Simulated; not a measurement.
# Si3H6SO at 2 levels of theory: results, times and hardware

Si3H6SO (SMILES O[SiH]1[SiH2][SiH2]S1) has 11 atoms, and is taken here as neutral and with spin multiplicity 1. A geometry optimisation at the B3LYP-D4/def2-SVP level (116 basis functions) took 49 s, on 2 threads of an Arm Neoverse V1. Every run below took under a minute.

Neighbour distances at the start include: Si–S 2.16 to 2.20 Å, Si–Si 2.25 to 2.29 Å, Si–O 1.60 Å, Si–H 1.40 to 1.56 Å. Geometry optimisations, run with an electronic-structure code.

| Method | Basis | Energy (hartree) | Dipole (D) | Wall time | Hardware | Notes |
| --- | --- | --- | --- | --- | --- | --- |
| BLYP-D4 | 6-31G (73 functions) | −1345.36026 | 3.25 | 56 s | 1 thread, Arm Neoverse V2 | no search from other starts |
| B3LYP-D4 | def2-SVP (116 functions) | −1345.22445 | 2.00 | 49 s | 2 threads, Arm Neoverse V1 |  |

No cost ratio is given, since the runs differ in hardware and settings.

The B3LYP-D4/def2-SVP run was launched with `dft run input.yaml --threads 2 --pin off --max-ram 3072MiB --backend cpu --events-out ev --progress --plain --runs-dir out`.

Times are wall-clock times, each measured once on a shared host, where other jobs can slow it. The program was a development build of December 2026, and later builds may differ in speed. Unless noted, its times include a search for a lower state from other starts. Results belong to these settings; their convergence is not shown here.
